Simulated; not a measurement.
# The cost of calculations on CH2BrGe

CH2BrGe (SMILES [CH]1[GeH]<-[Br]1) has 5 atoms, and is taken here as neutral and with spin multiplicity 2. A run at the r²SCAN-D4/def2-SVP level (88 basis functions) finished in 8.7 s, on 1 thread of an Intel Xeon at 2.5 GHz (Skylake/Cascade Lake). Every run below took under ten seconds.

Neighbour distances include: Ge–Br 2.76 Å, C–Br 1.92 Å, Ge–C 1.95 Å, Ge–H 1.63 Å. Single points, computed with an electronic-structure code. Settings: unrestricted. Hardware for each run: 1 thread of an Intel Xeon at 2.5 GHz (Skylake/Cascade Lake).

| Method | Basis | Energy (hartree) | Wall time | Notes |
| --- | --- | --- | --- | --- |
| r²SCAN-D4 | def2-SVP (88 functions) | −4689.72509 | 8.7 s | no search from other starts |
| HF | STO-3G (43 functions) | −4634.87761 | 2.7 s |  |

No ratio is drawn from the two times, since the runs differ in settings.

The r²SCAN-D4/def2-SVP run was launched with `dft run input.yaml --threads 1 --pin off --max-ram 2610MiB --events-out events.jsonl --progress --plain --runs-dir runs`.

Each time is the wall time of a single run on a host shared with other jobs, which makes it rough. The program was a development build of December 2026, and later builds may differ in speed. Unless noted, its times include a search for a lower state from other starts. Results belong to these settings; their convergence is not shown here.
